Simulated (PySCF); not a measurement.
What PBE and B3LYP cost for Si2P2H6O

Si2P2H6O has 11 atoms, and is taken here as neutral and with spin multiplicity 1. An NMR calculation at the B3LYP/pcSseg-2 level (292 basis functions) needed 44 s in PySCF, on 1 thread of an Arm Neoverse V1.

Neighbour distances include: Si–P 2.26 to 2.29 Å, Si–Si 2.62 Å, Si–O 1.69 to 1.70 Å, P–H 1.43 Å. NMR calculations, computed with PySCF 2.14.0 (with in-house routines). Settings: pcSseg-2 (292 functions); density fitting. Hardware for each run: 1 thread of an Arm Neoverse V1.

Method  Mean H shielding (ppm)  HOMO–LUMO gap (eV)  Wall time
BLYP    26.98                   4.59                53 s
PBE     26.64                   4.56                53 s
B3LYP   27.18                   6.13                44 s
B97-2   27.16                   6.29                45 s
PBE0    26.95                   6.50                46 s

On like hardware and at like settings, PBE0 took about 0.86 times as long as PBE. A ratio under one can come from fewer iterations or a quieter host.

Times are wall-clock times, each measured once on a shared host, where other jobs can slow it. Results belong to these settings; their convergence is not shown here.
